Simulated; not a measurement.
# The cost of calculations on C12H18NiO4

C12H18NiO4 has 35 atoms, and is taken here as neutral and with spin multiplicity 3, which need not be its ground state. A run at the RPA@PBE/def2-SVP level (345 basis functions) finished in 7.0 s, on one NVIDIA H100 GPU and 2 threads of an AMD EPYC 7R13 (Zen 3), building on an earlier run. Every run below took under a minute.

Neighbour distances: Ni–O 1.91 Å, C–O 1.28 Å, C–C 1.42 to 1.52 Å, C–H 1.10 to 1.11 Å. Single points, computed with an electronic-structure code. Settings: unrestricted; no search from other starts. Each one ran with one NVIDIA H100 GPU and 2 threads of an AMD EPYC 7R13 (Zen 3).

| Method | Basis | Energy (hartree) | Correlation energy (hartree) | Wall time | Notes |
| --- | --- | --- | --- | --- | --- |
| PBE-D4 | def2-SVP (345 functions) | −2275.55704 | – | 3.8 s | started from an earlier run |
| r²SCAN-D4 | def2-TZVP (649 functions) | −2277.33488 | – | 9.5 s | density fitting; started from an earlier run |
| HF | 6-31G (207 functions) | −2270.80900 | – | 2.7 s |  |
| B3LYP-D3(BJ) | def2-mTZVPP (447 functions) | −2277.82438 | – | 6.0 s | density fitting |
| PBE0-D4 | def2-SVP (345 functions) | −2275.60497 | – | 6.5 s | started from an earlier run |
| ωB97M-V | def2-TZVP (649 functions) | −2277.35234 | – | 19 s | density fitting; started from an earlier run |
| PBE-QIDH | def2-TZVP (649 functions) | −2276.28939 | – | 14 s | 21 frozen orbitals; density fitting; started from an earlier run |
| MP2 | def2-SVP (345 functions) | −2273.23782 | −2.67965 | 4.4 s | 21 frozen orbitals; started from an earlier run |
| RPA@PBE | def2-SVP (345 functions) | −2274.58448 | −4.33712 | 7.0 s | 21 frozen orbitals; started from an earlier run |

No ratio to PBE-D4/def2-SVP is drawn for the higher levels, because of different settings or a start from an earlier run.

The RPA@PBE/def2-SVP run was launched with `dft run in.yaml --threads 2 --pin off --events-out ev --progress --plain --max-ram 31744MiB --backend cuda --devices 0, --max-vram 18GiB`.

Times are wall-clock times, each measured once on a host shared with other jobs, which makes it rough. Other jobs may have used the GPU too. The times of the program are those of a development build of December 2026. Results belong to these settings; their convergence is not shown here.
